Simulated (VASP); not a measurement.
# The cost of calculations on Ru

The system is a crystal of composition Ru. A relaxation of cell and atoms at the r²SCAN level (2 atoms, 8×8×8 k mesh) finished in 30 min in VASP, with 1 MPI rank on an Intel Xeon Platinum 8259CL (Cascade Lake).

Starting cell: 2 atoms, space group I4_1/amd, edges of 3.541 Å, angles of 97.4°, 97.4° and 137.8°, 13.91 Å³ per atom. Relaxations of cell and atoms, computed with VASP 6.6.1. Settings: an 8×8×8 k mesh; no spin polarisation.
- PBEsol (plane waves to 600 eV with PAW (Ru_pv)): 89 s with 1 MPI rank on an Intel Xeon 6975P-C (Granite Rapids); relaxed volume 14.92 Å³/atom, no gap
- r²SCAN (plane waves to 550 eV with PAW (Ru_pv)): 30 min with 1 MPI rank on an Intel Xeon Platinum 8259CL (Cascade Lake); relaxed volume 15.24 Å³/atom, no gap

No cost ratio is given, since the runs differ in hardware and settings. The time of r²SCAN includes a first relaxation with PBE, which took 3.2 min.

Each step of the r²SCAN run was launched with `mpirun -np 1 vasp_std > vasp.out`.

Times are wall-clock times, each measured once on a host shared with other jobs, which makes it rough. Results belong to these settings; their convergence is not shown here.
